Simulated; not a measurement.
Cu2GaAlS4 at 4 levels of theory: results, times and hardware

The system is a crystal of composition Cu2GaAlS4. A run at the HSE06 level (8 atoms, 4×4×4 k mesh) finished in 4.5 min, on 4 threads of an Intel Xeon at 2.7 GHz. Every run below took under five minutes.

Cell: 8 atoms, space group I-4, edges of 6.449 Å, angles of 131.4°, 131.4° and 71.2°, 18.47 Å³ per atom. Single points with forces, stress and bands on a path, run with an electronic-structure code. Settings: no spin polarisation. Each run used 4 threads of an Intel Xeon at 2.7 GHz.

Method  Basis        k mesh  Gap (eV)  Pressure (GPa)  Largest force (eV/Å)  Wall time  Notes
PBE     PAW, 420 eV  8×8×8   1.28      2.3             0.145                 25 s       also fields on a grid
r²SCAN  PAW, 500 eV  8×8×8   1.71      0.0             0.001                 42 s       also fields on a grid
HSE06   PAW, 420 eV  4×4×4   2.61      1.2             0.242                 4.5 min    also fields on a grid
PBE0    PAW, 420 eV  4×4×4   3.29      1.1             0.253                 4.1 min

No ratio to PBE is drawn for r²SCAN, HSE06 or PBE0, since the runs differ in settings.

Starting cell: 8 atoms, space group I-4, edges of 6.510 Å, angles of 131.4°, 131.4° and 71.1°, 18.98 Å³ per atom. Relaxation of cell and atoms, run with an electronic-structure code. Settings: plane waves to 500 eV with PAW; a 6×6×6 k mesh; no spin polarisation. r²SCAN took 89 s on 4 threads of an Intel Xeon at 2.7 GHz. Result: relaxed volume 18.47 Å³/atom, gap 1.71 eV.

The HSE06 run was launched with:
    dft run input.yaml --threads 4 --pin off --max-ram 5529MiB --backend cpu --events-out ev --progress --plain --runs-dir out

Times are wall-clock times, each measured once on a shared host, where other jobs can slow it. The program was a development build of December 2026, and later builds may differ in speed. Gaps are read on the k mesh, which can miss the band edges. The results hold for the settings shown, and need not be converged.
